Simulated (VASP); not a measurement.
# What PBE and r²SCAN cost for Al2Cl6

The system is a slab of composition Al2Cl6. A run at the r²SCAN level (8 atoms, 6×6×1 k mesh) finished in 12 min in VASP, with 1 MPI rank on an Intel Xeon 6975P-C (Granite Rapids).

Cell: 8 atoms, edges of 5.950, 5.950 and 32.000 Å, angles of 90°, 90° and 120°. Single points with forces and stress, computed with VASP 6.6.1. Settings: a 6×6×1 k mesh; no spin polarisation.
- PBE-D3(BJ) (plane waves to 400 eV with PAW (Al, Cl)): 4.1 min with 1 MPI rank on an AMD EPYC (Zen 5); gap 5.55 eV, largest force 0.011 eV/Å
- r²SCAN (plane waves to 440 eV with PAW (Al, Cl)): 12 min with 1 MPI rank on an Intel Xeon 6975P-C (Granite Rapids); gap 6.27 eV, largest force 0.169 eV/Å

No ratio is drawn from the two times, since the runs differ in hardware and settings. The time of r²SCAN includes a first step with PBE, which took 3.2 min.

Each step of the r²SCAN run was launched with `mpirun -np 1 vasp_std > vasp.out`.

Each time is the wall time of a single run on a host shared with other jobs, which makes it rough. Gaps lie between the cell's highest filled and lowest empty level on the k mesh. Results belong to these settings; their convergence is not shown here.
